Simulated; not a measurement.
Cu4O4: results and run times by method

Cu4O4 has 8 atoms, and is taken here as neutral and with spin multiplicity 1. A run at the CCSD(T)/def2-SVP level (180 basis functions) needed 3.3 min, on 4 threads of an Arm Neoverse V2, building on an earlier run. Every run below took under five minutes.

Neighbour distances: Cu–Cu 2.41 to 2.55 Å, Cu–O 1.77 to 2.03 Å. Single points, computed with an electronic-structure code. Settings: no search from other starts; started from an earlier run. Each one ran with 4 threads of an Arm Neoverse V2.

Method     Basis                      Energy (hartree)  Correlation energy (hartree)  HOMO–LUMO gap (eV)  Dipole (D)  Wall time  Notes
PBE-D4     def2-TZVP (304 functions)  −6861.87687       –                             0.20                0.49        9.0 s      also forces
r²SCAN-D4  def2-TZVP (304 functions)  −6862.94937       –                             0.49                –           15 s
HF         def2-TZVP (304 functions)  −6854.98913       –                             8.39                –           2.0 min
PBE0-D4    def2-TZVP (304 functions)  −6861.75554       –                             2.57                –           20 s
ωB97M-V    def2-TZVP (304 functions)  −6862.59695       –                             6.76                –           39 s
ωB97X-V    def2-TZVP (304 functions)  −6862.27548       –                             6.78                –           33 s
MP2        def2-TZVP (304 functions)  −6857.98930       −3.00013                      –                   –           64 s       40 frozen orbitals
CCSD(T)    def2-SVP (180 functions)   −6855.86944       −2.16824                      –                   –           3.3 min    40 frozen orbitals

No ratio to PBE-D4/def2-TZVP is drawn for the higher levels, since the runs differ in settings.

The CCSD(T)/def2-SVP run was launched with:
    dft run in.yaml --threads 4 --pin off --events-out ev --progress --plain --max-ram 4787MiB

Times are wall-clock times, each measured once on a shared host, where other jobs can slow it. The times of the program are those of a development build of December 2026. Results belong to these settings; their convergence is not shown here.
